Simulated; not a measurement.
# What PBE and MP2 cost for MnAu6

MnAu6 has 7 atoms, and is taken here with a charge of +1 and with spin multiplicity 1. A run at the MP2/def2-TZVP level (285 basis functions) needed 2.4 min, on 4 threads of an Intel Xeon Platinum 8175M (Skylake), building on an earlier run.

Neighbour distances: Au–Au 2.63 to 2.93 Å, Mn–Au 2.50 to 2.64 Å. Single points, computed with an electronic-structure code. Settings: def2-TZVP (285 functions); no search from other starts; core potential; started from an earlier run. Each one ran with 4 threads of an Intel Xeon Platinum 8175M (Skylake).

| Method | Energy (hartree) | Correlation energy (hartree) | HOMO–LUMO gap (eV) | Wall time | Notes |
| --- | --- | --- | --- | --- | --- |
| BLYP-D4 | −1965.31905 | – | 0.13 | 25 s |  |
| PBE-D4 | −1965.35766 | – | – | 24 s | also forces |
| r²SCAN-D4 | −1965.63860 | – | 0.66 | 37 s |  |
| CAM-B3LYP-D4 | −1965.03593 | – | 4.49 | 53 s |  |
| HSE06-D4 | −1965.02640 | – | 1.83 | 2.3 min |  |
| PBE0-D4 | −1965.03441 | – | 2.55 | 2.7 min |  |
| MP2 | −1961.40402 | −3.13927 | – | 2.4 min | 5 frozen orbitals |

No ratio to PBE-D4 is drawn for the higher levels, since the runs differ in settings.

The MP2 run was launched with `dft run in.yaml --threads 4 --pin off --events-out ev --progress --plain --max-ram 4787MiB`.

Each time is the wall time of a single run on a shared host, where other jobs can slow it. The times of the program are those of a development build of December 2026. The results hold for the settings shown, and need not be converged.
